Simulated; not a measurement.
# Si2H2S at 6 levels of theory: results, times and hardware

Si2H2S has 5 atoms, and is taken here as neutral and with spin multiplicity 1. A run at the CCSD(T)/def2-TZVPP level (154 basis functions) needed 11 s, on 2 threads of an Arm Neoverse V2. Every run below took under a minute.

Neighbour distances: Si–S 2.22 to 2.42 Å, Si–Si 2.15 Å, S–H 1.35 Å, Si–H 1.49 Å. Single points, run with an electronic-structure code. Settings: def2-TZVPP (154 functions). Hardware for each run: 2 threads of an Arm Neoverse V2.
- PBE-D4: 1.4 s; energy −977.89703 hartree
- r²SCAN-D4: 2.9 s; energy −978.26993 hartree
- B3LYP-D4: 2.0 s; energy −978.41356 hartree
- PBE0-D4: 2.0 s; energy −977.97325 hartree, HOMO–LUMO gap 3.88 eV
- ωB97M-V: 7.0 s; energy −978.28358 hartree
- CCSD(T) (15 frozen orbitals): 11 s; energy −976.97778 hartree, correlation energy −0.46925 hartree

At the same numerical settings on the same kind of machine, r²SCAN-D4 took about 2.2 times as long as PBE-D4, ωB97M-V about 5.2 times and CCSD(T) about 7.8 times.

The CCSD(T) run was launched with `dft run in.yaml --threads 2 --pin off --events-out ev --progress --plain --max-ram 4352MiB`.

Each time is the wall time of a single run on a host shared with other jobs, which makes it rough. The program was a development build of December 2026, and later builds may differ in speed. Unless noted, its times include a search for a lower state from other starts. The results hold for the settings shown, and need not be converged.
